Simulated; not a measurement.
K3As at 7 levels of theory: results, times and hardware

The system is a crystal of composition K3As. A run at the G₀W₀@PBE level (4 atoms, 4×4×4 k mesh) needed 63 s, on 2 threads of an Arm Neoverse V1. Every run below took under five minutes.

Cell: 4 atoms, space group Fm-3m, edges of 5.695 Å, angles of 60°, 32.66 Å³ per atom. Single points, run with an electronic-structure code. Settings: no spin polarisation.

Method    Basis        k mesh  Gap (eV)  Pressure (GPa)  Wall time  Hardware                    Notes
PBE       PAW, 420 eV  6×6×6   0.67      0.8             4.0 s      2 threads, Arm Neoverse V1  also forces, stress, bands on a path and fields on a grid
PBEsol    PAW, 420 eV  4×4×4   0.60      −0.2            0.69 s     4 threads, Arm Neoverse V1  also forces and stress
r²SCAN    PAW, 500 eV  4×4×4   1.19      0.0             2.5 s      2 threads, Arm Neoverse V2  also forces and stress
HF        PAW, 420 eV  4×4×4   6.40      2.1             82 s       2 threads, Arm Neoverse V1  also forces, stress and bands on a path
HSE06     PAW, 420 eV  4×4×4   1.30      0.4             14 s       4 threads, Arm Neoverse V1  also forces and stress
PBE0      PAW, 420 eV  4×4×4   1.91      0.3             70 s       2 threads, Arm Neoverse V1  also forces, stress and bands on a path
G₀W₀@PBE  PAW, 420 eV  4×4×4   1.26      –               63 s       2 threads, Arm Neoverse V1  212 empty bands; screening to 80 eV; contour deformation

On like hardware and at like settings, PBE0 took about 0.85 times as long as HF. A ratio under one can come from fewer iterations or a quieter host. No ratio to HF is drawn for HSE06 or G₀W₀@PBE, since the runs differ in hardware or settings. From PBEsol to HSE06 the gap goes from 0.60 to 1.30 eV. The 1.26 eV of G₀W₀@PBE is a quasiparticle gap; its starting point has 0.67 eV.

The starting cell is the same as above. Relaxation of cell and atoms, run with an electronic-structure code. Further output: fields on a grid. Settings: plane waves to 420 eV with PAW; a 4×4×4 k mesh; no spin polarisation. HSE06 took 94 s on 2 threads of an Arm Neoverse V1. Result: relaxed volume 33.36 Å³/atom, gap 1.21 eV.

Starting cell: 4 atoms, space group Fm-3m, edges of 5.796 Å, angles of 60°, 34.42 Å³ per atom. Relaxations of cell and atoms, run with an electronic-structure code. Settings: a 6×6×6 k mesh; no spin polarisation. Hardware for each run: 2 threads of an Arm Neoverse V1.

Method  Basis        Relaxed volume (Å³/atom)  Gap (eV)  Wall time
PBEsol  PAW, 420 eV  32.30                     0.64      6.5 s
r²SCAN  PAW, 500 eV  32.66                     1.19      16 s

No cost ratio is given, since the runs differ in settings.

The G₀W₀@PBE run was launched with:
    dft run input.yaml --threads 2 --pin off --max-ram 3686MiB --backend cpu --events-out ev --progress --plain --runs-dir out

Each time is the wall time of a single run on a shared host, where other jobs can slow it. The times of the program are those of a development build of December 2026. Gaps are read on the k mesh, which can miss the band edges. Results belong to these settings; their convergence is not shown here.
